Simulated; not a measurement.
C2H6BBrSi at 8 levels of theory: results, times and hardware

C2H6BBrSi (SMILES C[Si]1(Br)BC1) has 11 atoms, and is taken here as neutral and with spin multiplicity 1. A run at the CCSD(T)/def2-TZVPP level (267 basis functions) finished in 3.5 min, on 4 threads of an Arm Neoverse V2.

Neighbour distances include: Si–Br 2.23 Å, Si–C 1.86 to 2.04 Å, B–Si 1.89 Å, B–C 1.49 Å. Single points, run with an electronic-structure code. Hardware for each run: 4 threads of an Arm Neoverse V2.

Method     Basis                       Energy (hartree)  Correlation energy (hartree)  HOMO–LUMO gap (eV)  Dipole (D)  Wall time  Notes
PBE-D4     def2-TZVPP (267 functions)  −2967.68737       –                             3.60                2.28        2.5 s      also forces
r²SCAN-D4  def2-TZVPP (267 functions)  −2968.26400       –                             4.02                2.32        5.5 s      also forces
PBE0-D4    def2-TZVPP (267 functions)  −2967.82288       –                             5.55                –           3.2 s
ωB97M-V    def2-TZVPP (267 functions)  −2968.14455       –                             9.57                2.28        13 s       also forces
ωB97X-V    def2-TZVPP (267 functions)  −2968.05583       –                             9.90                –           8.5 s
B2PLYP     def2-TZVPP (267 functions)  −2967.75749       –                             –                   –           6.0 s      17 frozen orbitals
MP2        def2-QZVPP (510 functions)  −2966.55730       −1.19717                      –                   –           25 s       17 frozen orbitals
CCSD(T)    def2-TZVPP (267 functions)  −2966.22009       −0.92270                      –                   –           3.5 min    17 frozen orbitals

On like hardware and at like settings, r²SCAN-D4/def2-TZVPP took about 2.2 times as long as PBE-D4/def2-TZVPP, and ωB97M-V/def2-TZVPP about 5.0 times. No ratio to PBE-D4/def2-TZVPP is drawn for the other higher levels, since the runs differ in settings.

The CCSD(T)/def2-TZVPP run was launched with:
    dft run in.yaml --threads 4 --pin off --events-out ev --progress --plain --max-ram 10444MiB

Each time is the wall time of a single run on a shared host, where other jobs can slow it. The program was a development build of December 2026, and later builds may differ in speed. Unless noted, its times include a search for a lower state from other starts. Results belong to these settings; their convergence is not shown here.
